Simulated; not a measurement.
# How long does r²SCAN take for CH2F2GaO?

CH2F2GaO has 7 atoms, and is taken here with a charge of +1 and with spin multiplicity 1. A run at the r²SCAN-D4/def2-SVP level (98 basis functions) finished in 1.4 s, on 1 thread of an Intel Xeon 6975P-C (Granite Rapids). Every run below took under ten seconds.

Neighbour distances: C–F 1.37 Å, C–O 1.35 Å, O–H 0.97 Å, C–H 1.10 Å. No bond of normal length joins CH2F2O and Ga, which come within 2.59 Å. Single points, computed with an electronic-structure code. Each run used 1 thread of an Intel Xeon 6975P-C (Granite Rapids).
- r²SCAN-D4 (def2-SVP, 98 functions; no search from other starts): 1.4 s; energy −2238.19620 hartree, HOMO–LUMO gap 6.31 eV
- HF (STO-3G, 40 functions): 1.2 s; energy −2209.14300 hartree

No ratio is drawn from the two times, since the runs differ in settings.

The r²SCAN-D4/def2-SVP run was launched with `dft run input.yaml --threads 1 --pin off --max-ram 2610MiB --events-out events.jsonl --progress --plain --runs-dir runs`.

Each time is the wall time of a single run on a host shared with other jobs, which makes it rough. The program was a development build of December 2026, and later builds may differ in speed. Unless noted, its times include a search for a lower state from other starts. The results hold for the settings shown, and need not be converged.
